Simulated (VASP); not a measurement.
# What PBE and r²SCAN cost for PbPHO4

The system is a crystal of composition PbPHO4. A run at the r²SCAN level (14 atoms, 4×3×4 k mesh) needed 7.4 min in VASP, with 1 MPI rank on an Intel Xeon 6975P-C (Granite Rapids). Every run below took under ten minutes.

Cell: 14 atoms, space group P2/c, edges of 4.797, 6.666 and 5.851 Å, angles of 90°, 97.1° and 90°, 13.26 Å³ per atom. Single points with forces, stress and field gradients, computed with VASP 6.6.1. Settings: a 4×3×4 k mesh.

| Method | Basis | Gap (eV) | Pressure (GPa) | Largest force (eV/Å) | Wall time | Hardware | Notes |
| --- | --- | --- | --- | --- | --- | --- | --- |
| PBE+SOC | PAW (H, O, P, Pb_d), 520 eV | – | 0.0 | 0.165 | 6.9 min | 1 × NVIDIA H100 + 1 MPI rank, AMD EPYC 7R13 (Zen 3) | noncollinear spin; also populations |
| r²SCAN | PAW (H, O, P, Pb_d), 580 eV | 4.02 | −4.8 | 0.560 | 7.4 min | 1 MPI rank, Intel Xeon 6975P-C (Granite Rapids) | no spin polarisation |

No ratio is drawn from the two times, since the runs differ in hardware and settings. The time of r²SCAN includes a first step with PBE, which took 2.1 min.

Each step of the r²SCAN run was launched with `mpirun -np 1 vasp_std > vasp.out`.

Each time is the wall time of a single run on a shared host, where other jobs can slow it. Other jobs may have used the GPU too. Gaps are read on the k mesh, which can miss the band edges. Results belong to these settings; their convergence is not shown here.
